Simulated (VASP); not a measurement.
Timings for Tl12SCl11: PBE and r²SCAN

The system is a supercell of composition Tl12SCl11 with a charge of −1 per cell. A run at the r²SCAN level (24 atoms, 3×3×2 k mesh) finished in 3.9 min in VASP, on one NVIDIA H100 GPU and 4 MPI ranks on an AMD EPYC 7R13 (Zen 3).

Cell: 24 atoms, edges of 8.854, 12.222 and 9.434 Å, angles of 90°, 90° and 133.6°, 30.78 Å³ per atom. Single points with forces and stress, computed with VASP 6.6.1. Settings: a 3×3×2 k mesh; no spin polarisation.

Method  Basis                      Largest force (eV/Å)  Wall time  Hardware                                              Notes
PBE     PAW (Cl, S, Tl_d), 400 eV  0.006                 17 min     1 MPI rank, Intel Xeon
r²SCAN  PAW (Cl, S, Tl_d), 440 eV  0.076                 3.9 min    1 × NVIDIA H100 + 4 MPI ranks, AMD EPYC 7R13 (Zen 3)  also field gradients

No ratio is drawn from the two times, since the runs differ in hardware and settings. The time of r²SCAN includes a first step with PBE, which took 1.9 min. A busy host probably lengthened the run of r²SCAN.

Each step of the r²SCAN run was launched with:
    mpirun -np 4 vasp_std > vasp.out

Times are wall-clock times, each measured once on a shared host, where other jobs can slow it. Other jobs may have used the GPU too. Results belong to these settings; their convergence is not shown here.
